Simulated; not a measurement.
C2H4NSi at 6 levels of theory: results, times and hardware

C2H4NSi has 8 atoms, and is taken here with a charge of +1 and with spin multiplicity 1. A run at the CCSD(T)/def2-TZVPP level (191 basis functions) finished in 51 s, on 2 threads of an Arm Neoverse V1.

Neighbour distances include: Si–C 1.73 Å, C–N 1.47 to 1.48 Å, C–C 1.46 Å, N–H 1.02 Å. Single points, computed with an electronic-structure code. Settings: def2-TZVPP (191 functions). Each one ran with 2 threads of an Arm Neoverse V1.

Method     Energy (hartree)  Correlation energy (hartree)  HOMO–LUMO gap (eV)  Wall time  Notes
PBE-D4     −422.23034        –                             –                   2.3 s
r²SCAN-D4  −422.42859        –                             –                   4.7 s
B3LYP-D4   −422.56833        –                             –                   3.5 s
PBE0-D4    −422.26230        –                             3.92                3.4 s
ωB97M-V    −422.46933        –                             –                   10 s
CCSD(T)    −421.81176        −0.66833                      –                   51 s       8 frozen orbitals

At the same numerical settings on the same kind of machine, r²SCAN-D4 took about 2.0 times as long as PBE-D4, ωB97M-V about 4.3 times and CCSD(T) about 22 times.

The CCSD(T) run was launched with:
    dft run in.yaml --threads 2 --pin off --events-out ev --progress --plain --max-ram 4352MiB

Each time is the wall time of a single run on a host shared with other jobs, which makes it rough. The program was a development build of December 2026, and later builds may differ in speed. Unless noted, its times include a search for a lower state from other starts. Results belong to these settings; their convergence is not shown here.
